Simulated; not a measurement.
What PBE and RPA@PBE cost for Cu4H4S4

Cu4H4S4 has 12 atoms, and is taken here as neutral and with spin multiplicity 1. A run at the RPA@PBE/def2-SVP level (216 basis functions) finished in 20 s, on 2 threads of an AMD EPYC 7R13 (Zen 3), building on an earlier run. Every run below took under a minute.

Neighbour distances: Cu–Cu 2.50 Å, Cu–S 2.21 Å, S–H 1.36 Å. Single points, run with an electronic-structure code. Settings: no search from other starts.

Method     Basis                      Energy (hartree)  Correlation energy (hartree)  HOMO–LUMO gap (eV)  Wall time  Hardware                                            Notes
PBE-D4     def2-SVP (216 functions)   −8154.51223       –                             3.31                7.0 s      2 threads, AMD EPYC 7R13 (Zen 3)                    started from an earlier run
r²SCAN-D4  def2-TZVP (352 functions)  −8157.55921       –                             3.54                3.1 s      1 × NVIDIA H100 + 2 threads, AMD EPYC 7R13 (Zen 3)  started from an earlier run
HF         6-31G (168 functions)      −8147.01584       –                             11.69               7.0 s      2 threads, AMD EPYC 7R13 (Zen 3)
B3LYP-D4   6-31G (168 functions)      −8156.41946       –                             4.72                12 s       2 threads, AMD EPYC 7R13 (Zen 3)
PBE0-D4    def2-SVP (216 functions)   −8154.65116       –                             5.70                14 s       2 threads, AMD EPYC 7R13 (Zen 3)                    started from an earlier run
ωB97M-V    def2-TZVP (352 functions)  −8157.22647       –                             9.62                6.0 s      1 × NVIDIA H100 + 2 threads, AMD EPYC 7R13 (Zen 3)  started from an earlier run
MP2        def2-SVP (216 functions)   −8148.91865       −1.87847                      –                   15 s       2 threads, AMD EPYC 7R13 (Zen 3)                    56 frozen orbitals; started from an earlier run
RPA@PBE    def2-SVP (216 functions)   −8149.42762       −2.55842                      –                   20 s       2 threads, AMD EPYC 7R13 (Zen 3)                    56 frozen orbitals; started from an earlier run

At the same numerical settings on the same kind of machine, B3LYP-D4/6-31G took about 1.7 times as long as HF/6-31G. No ratio to HF/6-31G is drawn for the other higher levels, since the runs differ in hardware or settings.

The RPA@PBE/def2-SVP run was launched with:
    dft run in.yaml --threads 2 --pin off --events-out ev --progress --plain --max-ram 22528MiB --backend cpu

Each time is the wall time of a single run on a shared host, where other jobs can slow it. Other jobs may have used the GPU too. The times of the program are those of a development build of December 2026. Results belong to these settings; their convergence is not shown here.
